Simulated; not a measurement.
# What PBE and r²SCAN cost for KNi2S2

The system is a crystal of composition KNi2S2. A relaxation of cell and atoms at the r²SCAN level (5 atoms, 10×10×10 k mesh) needed 5.5 min, on 2 threads of an Intel Xeon Platinum 8488C (Sapphire Rapids). Every run below took under ten minutes.

Starting cell: 5 atoms, space group I4/mmm, edges of 6.952 Å, angles of 148.4°, 148.4° and 45.4°, 18.44 Å³ per atom. Relaxations of cell and atoms, computed with an electronic-structure code. Settings: a 10×10×10 k mesh; spin-polarised.
- PBE-D3(BJ) (plane waves to 420 eV with PAW): 2.1 min on 2 threads of an Intel Xeon 6975P-C (Granite Rapids); relaxed volume 17.24 Å³/atom, no gap, net moment 0.00 μB
- RPBE-D4 (plane waves to 420 eV with PAW): 73 s on 2 threads of an Intel Xeon 6975P-C (Granite Rapids); relaxed volume 18.07 Å³/atom, no gap, net moment 2.12 μB
- r²SCAN (plane waves to 500 eV with PAW; also fields on a grid): 5.5 min on 2 threads of an Intel Xeon Platinum 8488C (Sapphire Rapids); relaxed volume 18.06 Å³/atom, no gap, net moment 2.78 μB

No ratio to PBE-D3(BJ) is drawn for r²SCAN, since the runs differ in hardware and settings.

The r²SCAN run was launched with `dft run input.yaml --threads 2 --pin off --max-ram 5632MiB --backend cpu --events-out ev --progress --plain --runs-dir out`.

Each time is the wall time of a single run on a host shared with other jobs, which makes it rough. The times of the program are those of a development build of December 2026. With spin, its times can include a search for a lower state. Some runs may not have reached the lowest state. The results hold for the settings shown, and need not be converged.
